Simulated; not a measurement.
# The cost of calculations on Hf2

Hf2 has 2 atoms, and is taken here with a charge of +1 and with spin multiplicity 2. A run at the RPA@PBE/def2-TZVPP level (112 basis functions) needed 29 s, on one NVIDIA H100 GPU and 2 threads of an AMD EPYC 7R13 (Zen 3). Every run below took under five minutes.

Neighbour distances: Hf–Hf 2.57 Å. Single points, computed with an electronic-structure code. Settings: def2-TZVPP (112 functions); unrestricted; core potential.

| Method | Energy (hartree) | Correlation energy (hartree) | Wall time | Hardware | Notes |
| --- | --- | --- | --- | --- | --- |
| PBE | −95.62263 | – | 18 s | 1 × NVIDIA H100 + 2 threads, AMD EPYC 7R13 (Zen 3) |  |
| r²SCAN | −95.60947 | – | 68 s | 1 × NVIDIA H100 + 2 threads, AMD EPYC 7R13 (Zen 3) |  |
| HF | −94.53254 | – | 63 s | 1 thread, AMD EPYC 7R13 (Zen 3) |  |
| B3LYP | −95.60485 | – | 26 s | 1 × NVIDIA H100 + 2 threads, AMD EPYC 7R13 (Zen 3) |  |
| PBE0 | −95.54179 | – | 67 s | 1 × NVIDIA H100 + 2 threads, AMD EPYC 7R13 (Zen 3) |  |
| ωB97M-V | −95.39297 | – | 27 s | 1 × NVIDIA H100 + 2 threads, AMD EPYC 7R13 (Zen 3) |  |
| B2PLYP | −95.23639 | – | 48 s | 1 × NVIDIA H100 + 2 threads, AMD EPYC 7R13 (Zen 3) | 8 frozen orbitals |
| RPA@PBE | −94.82048 | −0.34907 | 29 s | 1 × NVIDIA H100 + 2 threads, AMD EPYC 7R13 (Zen 3) | 8 frozen orbitals |

No ratio to PBE is drawn for the higher levels, because of searches for a lower state. ⟨S²⟩ of the unrestricted determinant reaches 2.12, against 0.75 for a pure spin state. A busy host probably lengthened the runs of PBE and RPA@PBE.

The RPA@PBE run was launched with `dft run in.yaml --threads 2 --pin off --events-out ev --progress --plain --max-ram 24576MiB --backend cuda --devices 0, --max-vram 18GiB`.

Times are wall-clock times, each measured once on a host shared with other jobs, which makes it rough. Other jobs may have used the GPU too. The times of the program are those of a development build of December 2026. Unless noted, its times include a search for a lower state from other starts. The results hold for the settings shown, and need not be converged.
